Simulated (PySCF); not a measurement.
# What HF and ωB97X cost for HoNH6

HoNH6 has 8 atoms, and is taken here as neutral and with spin multiplicity 1. A run at the ωB97X level (77 basis functions) needed 4.3 s in PySCF, on 2 threads of an Arm Neoverse V1, building on an earlier run. Every run below took under ten seconds.

Neighbour distances: Ho–N 2.47 Å, Ho–H 2.02 Å, N–H 1.02 Å. Single points with forces, run with PySCF 2.14.0. Settings: Ho lcecp-1-SVP with ECP56, H def2-SVP, N def2-SVP (77 functions); density fitting; 10 f electrons in the core, outside the multiplicity; started from an earlier run. Hardware for each run: 2 threads of an Arm Neoverse V1.
- HF: 1.3 s; energy −95.10137 hartree, HOMO–LUMO gap 11.21 eV, dipole 5.56 D
- ωB97X: 4.3 s; energy −95.92569 hartree, HOMO–LUMO gap 10.16 eV, dipole 5.51 D

No ratio is drawn from the two times, because of a start from an earlier run.

The ωB97X run was launched with `OMP_NUM_THREADS=2 python run.py`.

Times are wall-clock times, each measured once on a shared host, where other jobs can slow it. The results hold for the settings shown, and need not be converged.
